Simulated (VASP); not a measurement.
Here is a VASP 6.6.1 calculation.

Contents of INCAR:

```
ALGO = Normal ; EDIFF = 1E-8
ENCUT = 600 ; IBRION = 6
ISIF = 3 ; ISMEAR = -1
LASPH = T ; LCHARG = F
LREAL = F ; LWAVE = F
NBANDS = 16 ; NELM = 60
NFREE = 2 ; NSW = 1
POTIM = 0.015 ; PREC = Accurate
SIGMA = 0.05
```

The input KPOINTS:

```
k-points
0
Gamma
  6 6 6
```

File POSCAR:

```
InP
1.0
    0.0000000000      2.9305000000      2.9305000000
    2.9305000000      0.0000000000      2.9305000000
    2.9305000000      2.9305000000      0.0000000000
In P
1 1
Direct
    0.0000000000      0.0000000000      0.0000000000
    0.7500000000      0.7500000000      0.7500000000
```

Potentials or basis: VASP PAW LDA potentials, release 64 (In_d, P).

The run is started by

```bash
$ cat potpaw_LDA.64/In_d/POTCAR potpaw_LDA.64/P/POTCAR > POTCAR
$ mpirun -np 1 vasp_std > vasp.out
```

Q: Predict the elastic constants C11, C12, C44.

A: 96, 51, 45 GPa.

Q: Predict the Voigt bulk modulus.

A: 66 GPa.

Q: Predict the highest phonon frequency at Γ, LO-TO splitting left out.

A: 296 cm⁻¹.

Elastic tensor in Voigt notation (GPa, in the Cartesian axes of the cell as first typed):
```
96 51 51  0  0  0
51 96 51  0  0  0
51 51 96  0  0  0
 0  0  0 45  0  0
 0  0  0  0 45  0
 0  0  0  0  0 45
```

On the elastic constants: the cell is under a tension of 1.2 GPa (a pressure of −1.2 GPa), the mean of the first three numbers on OUTCAR's first "in kB" line. By convention, VASP's IBRION = 6 tables give the curvature of the energy in logarithmic strain, while the moduli and stability follow from the slopes of stress against strain. In a stressed cell the two differ by the pressure in the nine constants of the upper-left block (C11, C12, …, C33). So 1.2 GPa was taken from those nine, and the others, such as C44, are unchanged. That makes C11 96 GPa in place of 97, and the Voigt bulk modulus 66 GPa in place of 67.

Caveat: the cell is under stress, which shifts elastic constants.

Timing: the LDA elastic-constant run behind this (2 atoms in its input) took 9 min (wall time) on one MPI rank of Intel Xeon 6975P-C. The host was shared, so the time is rough.
